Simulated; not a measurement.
C6H18FN3Zr: results and run times by method

C6H18FN3Zr has 29 atoms, and is taken here as neutral and with spin multiplicity 1. A run at the CCSD(T)/def2-TZVPP level (618 basis functions) needed 1.7 min, on one NVIDIA H100 GPU and 11 threads of an AMD EPYC 7R13 (Zen 3). Every run below took under five minutes.

Neighbour distances include: Zr–F 1.95 Å, Zr–N 2.03 Å, Zr–C 2.94 to 2.95 Å, C–N 1.44 Å. Single points, run with an electronic-structure code. Settings: core potential. Each one ran with one NVIDIA H100 GPU and 11 threads of an AMD EPYC 7R13 (Zen 3).

Method      Basis                        Energy (hartree)  Correlation energy (hartree)  HOMO–LUMO gap (eV)  Dipole (D)  Wall time  Notes
LDA         def2-TZVPP (618 functions)   −546.65318        –                             4.09                –           2.4 s
BLYP-D4     def2-TZVPP (618 functions)   −550.82251        –                             4.17                –           2.3 s
B97M-V      def2-TZVPP (618 functions)   −550.95463        –                             4.68                –           3.7 s
r²SCAN-D4   def2-TZVPP (618 functions)   −550.74963        –                             4.61                2.06        3.2 s      also forces
HSE06-D4    def2-TZVPP (618 functions)   −550.39382        –                             5.50                –           2.7 s
PBE0-D4     def2-TZVPP (618 functions)   −550.42405        –                             6.25                –           2.6 s
r²SCANh-D4  def2-TZVPP (618 functions)   −550.70898        –                             5.40                –           2.9 s
B2PLYP      def2-TZVPP (618 functions)   −550.50177        –                             –                   –           4.1 s      10 frozen orbitals
MP2         def2-QZVPP (1191 functions)  −549.88453        −2.49999                      –                   –           7.5 s      10 frozen orbitals
RPA@PBE     def2-TZVPP (618 functions)   −550.92786        −3.71473                      –                   –           5.5 s      10 frozen orbitals
CCSD(T)     def2-TZVPP (618 functions)   −549.84595        −2.48937                      –                   –           1.7 min    10 frozen orbitals

No ratio to LDA/def2-TZVPP is drawn for the higher levels, because of different settings or a GPU on a shared host.

The CCSD(T)/def2-TZVPP run was launched with:
    dft run in.yaml --threads 11 --pin off --events-out ev --progress --plain --max-ram 110592MiB --backend cuda --devices 0, --max-vram 75GiB

Times are wall-clock times, each measured once on a host shared with other jobs, which makes it rough. The times of the program are those of a development build of December 2026. Unless noted, its times include a search for a lower state from other starts. The results hold for the settings shown, and need not be converged.
